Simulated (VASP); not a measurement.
# How long does r²SCAN take for Cu5Al?

The system is a crystal of composition Cu5Al. A run at the r²SCAN level (6 atoms, 5×5×5 k mesh) needed 5.0 min in VASP, with 1 MPI rank on an AMD EPYC (Zen 5). Every run below took under ten minutes.

Starting cell: 6 atoms, space group P6/mmm, edges of 8.004, 8.004 and 2.380 Å, angles of 90°, 90° and 120°, 22.01 Å³ per atom. Relaxation of cell and atoms, computed with VASP 6.6.1. Settings: plane waves to 600 eV with PAW (Al, Cu); a 3×3×8 k mesh; no spin polarisation. PBE took 5.2 min with 1 MPI rank on an Intel Xeon 6975P-C (Granite Rapids). Result: relaxed volume 21.85 Å³/atom, no gap.

Another cell: 6 atoms, space group P6/mmm, edges of 4.675, 4.675 and 3.785 Å, angles of 90°, 90° and 120°, 11.94 Å³ per atom. Single point with forces and stress, run with VASP 6.6.1. Settings: plane waves to 660 eV with PAW (Al, Cu); a 5×5×5 k mesh; no spin polarisation. r²SCAN took 5.0 min with 1 MPI rank on an AMD EPYC (Zen 5). Result: no gap, pressure 17.3 GPa.

The time of r²SCAN includes a first step with PBE, which took 68 s.

Each step of the r²SCAN run was launched with `mpirun -np 1 vasp_std > vasp.out`.

Times are wall-clock times, each measured once on a shared host, where other jobs can slow it. Results belong to these settings; their convergence is not shown here.
